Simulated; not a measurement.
# How long does B2GP-PLYP take for C5H15FHfN2O?

C5H15FHfN2O has 25 atoms, and is taken here as neutral and with spin multiplicity 3, which need not be its ground state. A run at the B2GP-PLYP/def2-TZVPP level (545 basis functions) needed 2.6 min, on one NVIDIA H100 GPU and 4 threads of an AMD EPYC 7R13 (Zen 3).

Neighbour distances include: Hf–F 1.94 Å, Hf–O 1.94 Å, Hf–N 2.03 to 2.04 Å, Hf–C 2.99 Å. Single point, computed with an electronic-structure code. Settings: def2-TZVPD (517 functions); unrestricted; scalar-relativistic; core potential. BLYP took 98 s on one NVIDIA H100 GPU and 4 threads of an AMD EPYC 7R13 (Zen 3). Result: energy −532.47243 hartree.

A busy host probably lengthened the run of BLYP.

Another geometry was used too. Neighbour distances include: Hf–F 1.87 Å, Hf–O 1.94 Å, Hf–N 2.01 to 2.11 Å, Hf–C 3.01 Å. The geometry need not be a minimum. Single point, computed with an electronic-structure code. Settings: def2-TZVPP (545 functions); unrestricted; core potential. B2GP-PLYP (9 frozen orbitals) took 2.6 min on one NVIDIA H100 GPU and 4 threads of an AMD EPYC 7R13 (Zen 3). Result: energy −531.76967 hartree.

A busy host probably lengthened the run of B2GP-PLYP.

The B2GP-PLYP/def2-TZVPP run was launched with `dft run in.yaml --threads 4 --pin off --events-out ev --progress --plain --max-ram 46080MiB --backend cuda --devices 0, --max-vram 37GiB`.

Times are wall-clock times, each measured once on a shared host, where other jobs can slow it. Other jobs may have used the GPU too. The program was a development build of December 2026, and later builds may differ in speed. Unless noted, its times include a search for a lower state from other starts. Results belong to these settings; their convergence is not shown here.
